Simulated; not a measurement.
# What PBE and HSE06 cost for MgAl35N36

The system is a supercell of composition MgAl35N36 with a charge of −1 per cell. A run at the HSE06 level (72 atoms, 1×1×1 shifted k mesh) finished in 51 s, on 8 threads of an Intel Xeon Platinum 8488C (Sapphire Rapids), building on an earlier run. Every run below took under a minute.

Cell: 72 atoms, edges of 9.389, 9.389 and 10.035 Å, angles of 90°, 90° and 120°, 10.64 Å³ per atom. Single points with forces, computed with an electronic-structure code. Settings: a 1×1×1 shifted k mesh; no spin polarisation. Each one ran with 8 threads of an Intel Xeon Platinum 8488C (Sapphire Rapids).

| Method | Basis | Gap (eV) | Largest force (eV/Å) | Wall time | Notes |
| --- | --- | --- | --- | --- | --- |
| PBE | PAW (an earlier set), 420 eV | 5.17 | 0.023 | 3.3 s | started from an earlier run |
| r²SCAN | PAW (an earlier set), 500 eV | 5.81 | 0.080 | 7.6 s |  |
| HSE06 | PAW (an earlier set), 420 eV | 6.53 | 0.079 | 51 s | started from an earlier run; also populations and analysis of states |

No ratio to PBE is drawn for r²SCAN or HSE06, since the runs differ in settings. From PBE to HSE06 the gap goes from 5.17 to 6.53 eV.

The HSE06 run was launched with `dft run input.yaml --threads 8 --pin off --max-ram 19783MiB --backend cpu --events-out ev --progress --plain --runs-dir out`.

Times are wall-clock times, each measured once on a host shared with other jobs, which makes it rough. The times of the program are those of a development build of December 2026. Gaps lie between the cell's highest filled and lowest empty level on the k mesh. The 1×1×1 mesh is coarse, and a denser one would cost more. Results belong to these settings; their convergence is not shown here.
